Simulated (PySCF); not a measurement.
# C5H9N: results and run times by method

C5H9N (SMILES CN(C)C1=CC1) has 15 atoms, and is taken here as neutral and with spin multiplicity 1. An NMR calculation at the PBE0/pcSseg-1 level (147 basis functions) needed 14 s in PySCF, on 1 thread of an Arm Neoverse V1. Every run below took under a minute.

Neighbour distances: C–N 1.35 to 1.44 Å, C–C 1.31 to 1.51 Å, C–H 1.06 to 1.10 Å. NMR calculations, run with PySCF 2.14.0 (with in-house routines). Settings: density fitting. Hardware for each run: 1 thread of an Arm Neoverse V1.

| Method | Basis | Mean C shielding (ppm) | Mean H shielding (ppm) | HOMO–LUMO gap (eV) | Wall time | Notes |
| --- | --- | --- | --- | --- | --- | --- |
| PBE0 | pcSseg-1 (147 functions) | 127.7 | 28.87 | 6.66 | 14 s | also field gradients |
| mPW1PW91 | 6-31++G** (162 functions) | 142.2 | 28.99 | 5.28 | 14 s |  |

No ratio is drawn from the two times, since the runs differ in settings.

Each time is the wall time of a single run on a host shared with other jobs, which makes it rough. The results hold for the settings shown, and need not be converged.
